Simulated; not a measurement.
What PBE and CCSD(T) cost for C2H3OS

C2H3OS has 7 atoms, and is taken here with a charge of −1 and with spin multiplicity 1. A run at the CCSD(T)/def2-TZVPPD level (216 basis functions) needed 93 s, on 2 threads of an Arm Neoverse V2.

Neighbour distances include: C–S 1.84 to 1.92 Å, C–O 1.40 Å, C–C 1.45 Å, O–H 0.97 Å. Single points, computed with an electronic-structure code. Settings: def2-TZVPPD (216 functions). Hardware for each run: 2 threads of an Arm Neoverse V2.

Method     Energy (hartree)  Correlation energy (hartree)  HOMO–LUMO gap (eV)  Wall time  Notes
PBE-D4     −551.12327        –                             –                   2.4 s
r²SCAN-D4  −551.35238        –                             –                   5.5 s
B3LYP-D4   −551.48938        –                             –                   4.0 s
PBE0-D4    −551.15333        –                             3.69                3.2 s
ωB97M-V    −551.38510        –                             –                   12 s
CCSD(T)    −550.69094        −0.82708                      –                   93 s       8 frozen orbitals

With matching settings and hardware, r²SCAN-D4 took about 2.3 times as long as PBE-D4, ωB97M-V about 5.0 times and CCSD(T) about 39 times. The highest filled level lies above zero in at least one run, where the extra charge is then held only by the finite basis.

The CCSD(T) run was launched with:
    dft run in.yaml --threads 2 --pin off --events-out ev --progress --plain --max-ram 4352MiB

Each time is the wall time of a single run on a shared host, where other jobs can slow it. The program was a development build of December 2026, and later builds may differ in speed. Unless noted, its times include a search for a lower state from other starts. Results belong to these settings; their convergence is not shown here.
